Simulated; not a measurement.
# How long does PBE-QIDH take for B2As2?

B2As2 has 4 atoms, and is taken here with a charge of +1 and with spin multiplicity 2. A run at the PBE-QIDH/def2-TZVP level (158 basis functions) needed 18 s, on 2 threads of an Intel Xeon Platinum 8259CL (Cascade Lake), building on an earlier run. Every run below took under a minute.

Neighbour distances: B–As 1.84 to 2.27 Å, B–B 1.61 Å. Single points, run with an electronic-structure code. Settings: def2-TZVP (158 functions); unrestricted; no search from other starts; started from an earlier run. Each one ran with 2 threads of an Intel Xeon Platinum 8259CL (Cascade Lake).

| Method | Energy (hartree) | Wall time | Notes |
| --- | --- | --- | --- |
| PBE-D4 | −4520.33310 | 6.0 s |  |
| revPBE-D4 | −4520.72444 | 6.0 s |  |
| r²SCAN-D4 | −4521.01727 | 26 s |  |
| B3LYP-D4 | −4521.15464 | 12 s |  |
| PBE0-D4 | −4520.45494 | 12 s |  |
| r²SCAN0-D4 | −4520.97905 | 35 s |  |
| PBE-QIDH | −4519.78298 | 18 s | 20 frozen orbitals |

No ratio to PBE-D4 is drawn for the higher levels, because of a start from an earlier run.

The PBE-QIDH run was launched with `dft run in.yaml --threads 2 --pin off --events-out ev --progress --plain --max-ram 4352MiB`.

Times are wall-clock times, each measured once on a shared host, where other jobs can slow it. The program was a development build of December 2026, and later builds may differ in speed. Results belong to these settings; their convergence is not shown here.
